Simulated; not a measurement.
# How long does RPA@PBE take for C6H16Ge?

C6H16Ge has 23 atoms, and is taken here as neutral and with spin multiplicity 1. A run at the RPA@PBE/def2-TZVP level (330 basis functions) needed 15 s, on 4 threads of an Arm Neoverse V1, building on an earlier run. Every run below took under a minute.

Neighbour distances: Ge–C 1.96 to 1.97 Å, C–C 1.53 Å, Ge–H 1.55 Å, C–H 1.10 to 1.11 Å. Single points, computed with an electronic-structure code. Settings: no search from other starts. Each run used 4 threads of an Arm Neoverse V1.

| Method | Basis | Energy (hartree) | Correlation energy (hartree) | HOMO–LUMO gap (eV) | Dipole (D) | Wall time | Notes |
| --- | --- | --- | --- | --- | --- | --- | --- |
| PBE-D4 | def2-TZVP (330 functions) | −2314.72478 | – | 6.76 | 0.55 | 6.5 s | started from an earlier run; also forces |
| r²SCAN-D4 | def2-TZVP (330 functions) | −2315.21754 | – | 7.68 | – | 10 s | started from an earlier run |
| HF | STO-3G (64 functions) | −2285.58251 | – | 22.09 | – | 0.40 s |  |
| B3LYP-D4 | def2-TZVP (330 functions) | −2315.46663 | – | 8.22 | – | 8.5 s | started from an earlier run |
| PBE0-D4 | def2-TZVP (330 functions) | −2314.83033 | – | 8.75 | – | 9.5 s | started from an earlier run |
| r²SCAN0-D4 | def2-TZVP (330 functions) | −2315.18448 | – | 9.36 | – | 14 s | started from an earlier run |
| MP2 | def2-TZVP (330 functions) | −2313.27748 | −1.29007 | – | – | 11 s | 15 frozen orbitals; started from an earlier run |
| RPA@PBE | def2-TZVP (330 functions) | −2314.05676 | −2.15047 | – | – | 15 s | 15 frozen orbitals; started from an earlier run |

No ratio to PBE-D4/def2-TZVP is drawn for the higher levels, since the runs differ in settings.

The RPA@PBE/def2-TZVP run was launched with `dft run in.yaml --threads 4 --pin off --events-out ev --progress --plain --max-ram 4787MiB`.

Each time is the wall time of a single run on a host shared with other jobs, which makes it rough. The times of the program are those of a development build of December 2026. Results belong to these settings; their convergence is not shown here.
